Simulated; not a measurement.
# CH3NSiZn: results and run times by method

CH3NSiZn has 7 atoms, and is taken here as neutral and with spin multiplicity 1. A run at the r²SCAN-D4/def2-SVP level (92 basis functions) took 1.8 s, on 2 threads of an Arm Neoverse V1.

Neighbour distances: Zn–N 2.20 Å, Si–C 1.85 Å, C–N 1.16 Å, Si–H 1.46 to 1.47 Å. Single points, computed with an electronic-structure code. Hardware for each run: 2 threads of an Arm Neoverse V1.
- r²SCAN-D4 (def2-SVP, 92 functions; no search from other starts): 1.8 s; energy −2162.98315 hartree
- HF (STO-3G, 40 functions): 1.4 s; energy −2135.67620 hartree

No ratio is drawn from the two times, since the runs differ in settings.

The r²SCAN-D4/def2-SVP run was launched with `dft run input.yaml --threads 2 --pin off --max-ram 4350MiB --events-out events.jsonl --progress --plain --runs-dir runs`.

Each time is the wall time of a single run on a shared host, where other jobs can slow it. The program was a development build of December 2026, and later builds may differ in speed. Unless noted, its times include a search for a lower state from other starts. Results belong to these settings; their convergence is not shown here.
